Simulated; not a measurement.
# How long does PBE0 take for C4H4BrNO?

C4H4BrNO (SMILES N#CCCC(=O)Br) has 11 atoms, and is taken here as neutral and with spin multiplicity 3, which need not be its ground state. A run at the PBE0/def2-SVPD level (196 basis functions) finished in 11 s, on 4 threads of an Arm Neoverse V2. Every run below took under a minute.

Neighbour distances include: C–Br 1.98 Å, C–O 1.18 Å, C–N 1.16 Å, C–C 1.46 to 1.54 Å. Single point, run with an electronic-structure code. Settings: def2-SVPD (196 functions); unrestricted. PBE0 took 11 s on 4 threads of an Arm Neoverse V2. Result: energy −2857.66149 hartree.

Another geometry was used too. Neighbour distances include: C–Br 1.97 Å, C–O 1.18 Å, C–N 1.14 Å, C–C 1.44 to 1.53 Å. Single point, run with an electronic-structure code. Settings: def2-SVP (136 functions); unrestricted; no search from other starts. r²SCAN-D4 took 3.6 s on 4 threads of an Arm Neoverse V2. Result: energy −2858.09861 hartree.

The PBE0/def2-SVPD run was launched with `dft run input.yaml --threads 4 --pin off --max-ram 7830MiB --events-out events.jsonl --progress --plain --runs-dir runs`.

Times are wall-clock times, each measured once on a host shared with other jobs, which makes it rough. The times of the program are those of a development build of December 2026. Unless noted, its times include a search for a lower state from other starts. Results belong to these settings; their convergence is not shown here.
